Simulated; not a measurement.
# CH5AlFGa at 4 levels of theory: results, times and hardware

CH5AlFGa has 9 atoms, and is taken here as neutral and with spin multiplicity 1. A run at the CCSD(T)/def2-SVP level (103 basis functions) took 32 s, on 1 thread of an AMD EPYC (Zen 3).

Neighbour distances include: Ga–Al 2.85 Å, Al–F 1.68 Å, Al–C 1.96 Å, Al–H 1.73 Å. Single points, run with an electronic-structure code. Hardware for each run: 1 thread of an AMD EPYC (Zen 3).

| Method | Basis | Energy (hartree) | Correlation energy (hartree) | HOMO–LUMO gap (eV) | Dipole (D) | Wall time | Notes |
| --- | --- | --- | --- | --- | --- | --- | --- |
| PBE0 | def2-TZVPD (219 functions) | −2307.87742 | – | 4.89 | 3.21 | 39 s | also forces |
| MP2 | def2-TZVPP (222 functions) | −2306.27047 | −0.73388 | – | – | 25 s | 16 frozen orbitals |
| CCSD(T) | def2-SVP (103 functions) | −2305.68296 | −0.65512 | – | – | 32 s | 16 frozen orbitals |

No ratio to PBE0/def2-TZVPD is drawn for MP2/def2-TZVPP or CCSD(T)/def2-SVP, since the runs differ in settings.

Another geometry was used too. Neighbour distances include: Ga–Al 2.65 Å, Al–F 1.65 Å, Al–C 2.06 Å, Al–H 1.65 Å. Single point, run with an electronic-structure code. Settings: def2-SVP (103 functions); no search from other starts. r²SCAN-D4 took 9.0 s on 1 thread of an AMD EPYC (Zen 3). Result: energy −2307.76257 hartree.

The CCSD(T)/def2-SVP run was launched with `dft run input.yaml --threads 1 --pin off --max-ram 2610MiB --events-out events.jsonl --progress --plain --runs-dir runs`.

Each time is the wall time of a single run on a host shared with other jobs, which makes it rough. The times of the program are those of a development build of December 2026. Unless noted, its times include a search for a lower state from other starts. The results hold for the settings shown, and need not be converged.
